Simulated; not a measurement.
What HF and r²SCAN cost for CHFGeNO

CHFGeNO (SMILES O=C=[N][GeH][F]) has 6 atoms, and is taken here as neutral and with spin multiplicity 2. A geometry optimisation at the r²SCAN-D4/def2-SVP level (93 basis functions) took 59 s, on 1 thread of an Intel Xeon Platinum 8488C (Sapphire Rapids).

Neighbour distances at the start include: Ge–F 1.77 Å, Ge–N 1.85 Å, C–O 1.18 Å, C–N 1.22 Å. Geometry optimisations, run with an electronic-structure code. Settings: def2-SVP (93 functions); unrestricted.

Method     Energy (hartree)  Dipole (D)  Wall time  Hardware
r²SCAN-D4  −2344.95562       2.42        59 s       1 thread, Intel Xeon Platinum 8488C (Sapphire Rapids)
HF         −2342.13087       3.04        62 s       1 thread, Arm Neoverse V2

No cost ratio is given, since the runs differ in hardware.

The r²SCAN-D4 run was launched with:
    dft run input.yaml --threads 1 --pin off --max-ram 2560MiB --backend cpu --events-out ev --progress --plain --runs-dir out

Each time is the wall time of a single run on a host shared with other jobs, which makes it rough. The program was a development build of December 2026, and later builds may differ in speed. Unless noted, its times include a search for a lower state from other starts. Results belong to these settings; their convergence is not shown here.
